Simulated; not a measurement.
# AlSnSi2H7 at 3 levels of theory: results, times and hardware

AlSnSi2H7 has 11 atoms, and is taken here with a charge of −1 and with spin multiplicity 2. A run at the RPA@HF/def2-TZVP level (203 basis functions) needed 6.0 s, on 4 threads of an Arm Neoverse V2. Every run below took under a minute.

Neighbour distances include: Al–Sn 2.66 Å, Si–Si 2.33 Å, Al–Si 2.42 Å, Sn–H 1.71 Å. Single points, run with an electronic-structure code. Settings: unrestricted. Hardware for each run: 4 threads of an Arm Neoverse V2.

| Method | Basis | Energy (hartree) | Correlation energy (hartree) | Wall time | Notes |
| --- | --- | --- | --- | --- | --- |
| revPBE-D4 | def2-mTZVPP (147 functions) | −1039.81778 | – | 2.8 s | core potential; also forces |
| r²SCAN50 | ANO-RCC-VTZP (268 functions) | −7003.49055 | – | 49 s | also forces |
| RPA@HF | def2-TZVP (203 functions) | −1037.95426 | −0.77141 | 6.0 s | 19 frozen orbitals; core potential |

No ratio to revPBE-D4/def2-mTZVPP is drawn for r²SCAN50/ANO-RCC-VTZP or RPA@HF/def2-TZVP, since the runs differ in settings.

The RPA@HF/def2-TZVP run was launched with `dft run in.yaml --threads 4 --pin off --events-out ev --progress --plain --max-ram 10444MiB`.

Each time is the wall time of a single run on a shared host, where other jobs can slow it. The program was a development build of December 2026, and later builds may differ in speed. Unless noted, its times include a search for a lower state from other starts. The results hold for the settings shown, and need not be converged.
